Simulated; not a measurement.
# The cost of calculations on CH3OS

CH3OS (SMILES CS[O-]) has 6 atoms, and is taken here with a charge of −1 and with spin multiplicity 1. A run at the CCSD(T)/def2-TZVPPD level (179 basis functions) took 36 s, on 2 threads of an Arm Neoverse V2. Every run below took under a minute.

Neighbour distances: S–O 1.56 Å, C–S 1.81 Å, C–H 1.10 Å. Single points, computed with an electronic-structure code. Settings: def2-TZVPPD (179 functions). Each run used 2 threads of an Arm Neoverse V2.
- PBE-D4: 2.1 s; energy −513.09279 hartree
- r²SCAN-D4: 3.7 s; energy −513.29803 hartree
- B3LYP-D4: 2.7 s; energy −513.41646 hartree
- PBE0-D4: 2.1 s; energy −513.12010 hartree, HOMO–LUMO gap 3.01 eV
- ωB97M-V: 7.5 s; energy −513.31857 hartree
- CCSD(T) (7 frozen orbitals): 36 s; energy −512.69679 hartree, correlation energy −0.66718 hartree

At the same numerical settings on the same kind of machine, r²SCAN-D4 took about 1.7 times as long as PBE-D4, ωB97M-V about 3.6 times and CCSD(T) about 17 times. The highest filled level lies above zero in at least one run, where the extra charge is then held only by the finite basis.

The CCSD(T) run was launched with `dft run in.yaml --threads 2 --pin off --events-out ev --progress --plain --max-ram 4352MiB`.

Each time is the wall time of a single run on a shared host, where other jobs can slow it. The times of the program are those of a development build of December 2026. Unless noted, its times include a search for a lower state from other starts. Results belong to these settings; their convergence is not shown here.
